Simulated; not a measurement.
# Timings for C3H9BN2Si: r²SCAN, CCSD(T) and more

C3H9BN2Si (SMILES BN[SiH2]NC1C=C1) has 16 atoms, and is taken here as neutral and with spin multiplicity 1. A run at the CCSD(T)/def2-SVP level (147 basis functions) took 31 s, on 4 threads of an Arm Neoverse V1. Every run below took under a minute.

Neighbour distances include: Si–N 1.73 to 1.77 Å, C–N 1.44 Å, C–C 1.31 to 1.50 Å, B–N 1.40 Å. Single points, computed with an electronic-structure code. Each one ran with 4 threads of an Arm Neoverse V1.

| Method | Basis | Energy (hartree) | Correlation energy (hartree) | Wall time | Notes |
| --- | --- | --- | --- | --- | --- |
| MP2 | def2-TZVPP (354 functions) | −542.57477 | −1.12123 | 9.6 s | 11 frozen orbitals |
| CCSD(T) | def2-SVP (147 functions) | −542.07709 | −1.01444 | 31 s | 11 frozen orbitals |

No ratio is drawn from the two times, since the runs differ in settings.

Another geometry was used too. Neighbour distances include: Si–N 1.72 to 1.74 Å, C–N 1.43 Å, C–C 1.31 to 1.50 Å, B–N 1.39 Å. Single point, run with an electronic-structure code. Settings: def2-SVP (147 functions); no search from other starts. r²SCAN-D4 took 2.1 s on 4 threads of an Arm Neoverse V1. Result: energy −543.09287 hartree.

The CCSD(T)/def2-SVP run was launched with `dft run input.yaml --threads 4 --pin off --max-ram 7830MiB --events-out events.jsonl --progress --plain --runs-dir runs`.

Each time is the wall time of a single run on a shared host, where other jobs can slow it. The times of the program are those of a development build of December 2026. Unless noted, its times include a search for a lower state from other starts. The results hold for the settings shown, and need not be converged.
